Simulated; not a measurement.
# The cost of calculations on MgGeP2

The system is a crystal of composition MgGeP2. A relaxation of cell and atoms at the r²SCAN+rVV10 level (4 atoms, 6×6×4 k mesh) needed 38 s, on 2 threads of an Arm Neoverse N1.

Starting cell: 4 atoms, space group P4/mmm, edges of 3.660, 3.660 and 5.202 Å, angles of 90°, 17.42 Å³ per atom. Relaxation of cell and atoms, run with an electronic-structure code. Further output: fields on a grid. Settings: plane waves to 500 eV with PAW; a 6×6×4 k mesh; no spin polarisation. r²SCAN+rVV10 took 38 s on 2 threads of an Arm Neoverse N1. Result: relaxed volume 17.60 Å³/atom, no gap.

Starting cell: 8 atoms, space group P1, edges of 3.649, 7.295 and 5.097 Å, angles of 88.8°, 90.7° and 90.8°, 16.95 Å³ per atom. Relaxation of cell and atoms, run with an electronic-structure code. Further output: fields on a grid. Settings: plane waves to 420 eV with PAW; a 6×2×4 k mesh; no spin polarisation. PBEsol took 6.9 min on 2 threads of an Arm Neoverse N1. Result: relaxed volume 17.85 Å³/atom, no gap.

The r²SCAN+rVV10 run was launched with `dft run input.yaml --threads 2 --pin off --max-ram 2211MiB --backend cpu --events-out ev --progress --plain --runs-dir out`.

Each time is the wall time of a single run on a shared host, where other jobs can slow it. The program was a development build of December 2026, and later builds may differ in speed. Results belong to these settings; their convergence is not shown here.
